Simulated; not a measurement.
# Timings for Rb2: PBE, B2PLYP and more

Rb2 (SMILES [Rb][Rb]) has 2 atoms, and is taken here as neutral and with spin multiplicity 1. A geometry optimisation at the B2PLYP/def2-TZVPP level (80 basis functions) finished in 32 s, on 2 threads of an Intel Xeon at 2.5 GHz (Skylake/Cascade Lake).

Neighbour distances at the start: Rb–Rb 4.30 Å. Geometry optimisations, run with an electronic-structure code. Settings: def2-TZVPP (80 functions); core potential. Hardware for each run: 2 threads of an Intel Xeon at 2.5 GHz (Skylake/Cascade Lake).
- PBE-D4: 14 s; energy −48.18450 hartree
- r²SCAN-D4: 22 s; energy −48.20372 hartree
- B3LYP-D4: 14 s; energy −48.21424 hartree
- B2PLYP (no frozen orbitals): 32 s; energy −48.03243 hartree

No ratio to PBE-D4 is drawn for r²SCAN-D4, B3LYP-D4 or B2PLYP, because of possibly different numbers of steps.

The B2PLYP run was launched with `dft run input.yaml --threads 2 --pin off --max-ram 5120MiB --backend cpu --events-out ev --progress --plain --runs-dir out`.

Times are wall-clock times, each measured once on a host shared with other jobs, which makes it rough. The program was a development build of December 2026, and later builds may differ in speed. Unless noted, its times include a search for a lower state from other starts. The results hold for the settings shown, and need not be converged.
